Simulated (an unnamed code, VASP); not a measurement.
# Timings for AlSi15: PBE and r²SCAN

The system is a supercell of composition AlSi15. A run at the r²SCAN level (16 atoms, 3×3×2 k mesh) took 6.8 min in VASP, with 1 MPI rank on an AMD EPYC 7R13 (Zen 3).

Starting cell: 16 atoms, edges of 7.736 Å, angles of 60°, 20.46 Å³ per atom. Relaxation of the atoms, computed with the unnamed code. Further output: populations and fields on a grid. Settings: plane waves to 420 eV with PAW; a 2×2×2 k mesh; spin-polarised; PBE. Result: no gap, net moment 0.25 μB.

Another structure of this composition: 16 atoms, edges of 4.888, 4.888 and 8.304 Å, angles of 90°, 90° and 120°, 10.74 Å³ per atom. Single point with forces, stress and fields on a grid, computed with VASP 6.6.1. Settings: plane waves to 440 eV with PAW (Al, Si); a 3×3×2 k mesh; no spin polarisation. r²SCAN took 6.8 min with 1 MPI rank on an AMD EPYC 7R13 (Zen 3). Result: no gap, pressure 44.5 GPa, largest force 0.144 eV/Å.

The time of r²SCAN includes a first step with PBE, which took 87 s.

Each step of the r²SCAN run was launched with `mpirun -np 1 vasp_std > vasp.out`.

Times are wall-clock times, each measured once on a shared host, where other jobs can slow it. The 2×2×2 and 3×3×2 meshes are coarse, and a denser one would cost more. The results hold for the settings shown, and need not be converged.
